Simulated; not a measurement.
# Timings for ThSiTe: PBE, HSE06 and more

The system is a crystal of composition ThSiTe. A run at the HSE06 level (6 atoms, 6×6×6 k mesh) needed 76 s, on 8 threads of an Arm Neoverse V2. Every run below took under five minutes.

Starting cell: 6 atoms, space group I4/mmm, edges of 9.739 Å, angles of 155.4°, 155.4° and 35.1°, 26.68 Å³ per atom. Relaxations at fixed volume, computed with an electronic-structure code. Settings: an 8×8×8 k mesh; no spin polarisation. Each run used 8 threads of an Arm Neoverse V1.

| Method | Basis | Gap (eV) | Wall time |
| --- | --- | --- | --- |
| RPBE-D4 | PAW, 420 eV | none | 17 s |
| r²SCAN | PAW, 500 eV | none | 29 s |

No ratio is drawn from the two times, since the runs differ in settings.

Another cell: 6 atoms, space group I4/mmm, edges of 9.740 Å, angles of 155.4°, 155.4° and 35.1°, 26.71 Å³ per atom. Single points with forces, stress and populations, computed with an electronic-structure code. Settings: plane waves to 420 eV with PAW; a 6×6×6 k mesh; no spin polarisation. Each one ran with 8 threads of an Arm Neoverse V2.

| Method | Gap (eV) | Pressure (GPa) | Largest force (eV/Å) | Wall time | Notes |
| --- | --- | --- | --- | --- | --- |
| PBE | none | 0.0 | 0.070 | 2.1 s | also fields on a grid |
| HSE06 | none | −1.0 | 0.111 | 76 s | also DOS |

No ratio is drawn from the two times, since the runs differ in settings.

The HSE06 run was launched with `dft run input.yaml --threads 8 --pin off --max-ram 12288MiB --backend cpu --events-out ev --progress --plain --runs-dir out`.

Times are wall-clock times, each measured once on a host shared with other jobs, which makes it rough. The program was a development build of December 2026, and later builds may differ in speed. Results belong to these settings; their convergence is not shown here.
